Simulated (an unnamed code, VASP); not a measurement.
# Timings for Cs2RbCl3: PBEsol and r²SCAN

The system is a crystal of composition Cs2RbCl3. A relaxation of cell and atoms at the r²SCAN+rVV10 level (6 atoms, 6×6×4 k mesh) took 93 s in the unnamed code, on 2 threads of an AMD EPYC 7R13 (Zen 3).

Starting cell: 6 atoms, space group P-6m2, edges of 5.442, 5.442 and 8.612 Å, angles of 90°, 90° and 120°, 36.82 Å³ per atom. Relaxation of cell and atoms, run with the unnamed code. Settings: plane waves to 500 eV with PAW; a 6×6×4 k mesh; no spin polarisation. r²SCAN+rVV10 took 93 s on 2 threads of an AMD EPYC 7R13 (Zen 3). Result: relaxed volume 34.38 Å³/atom, gap 2.16 eV.

The cell is the same as at the start above. Single point with forces, stress and fields on a grid, run with VASP 6.6.1. Settings: plane waves to 500 eV with PAW (Cl, Cs_sv, Rb_sv); a 6×6×2 k mesh; no spin polarisation; PBEsol with 1 MPI rank on an Intel Xeon. Result: gap 1.15 eV, pressure 0.0 GPa, largest force 0.024 eV/Å.

The r²SCAN+rVV10 run was launched with `dft run input.yaml --threads 2 --pin off --max-ram 29491MiB --backend cpu --events-out ev --progress --plain --runs-dir out`.

Each time is the wall time of a single run on a host shared with other jobs, which makes it rough. The unnamed code was a development build of December 2026, and later builds may differ in speed. Gaps are read on the k mesh, which can miss the band edges. Results belong to these settings; their convergence is not shown here.
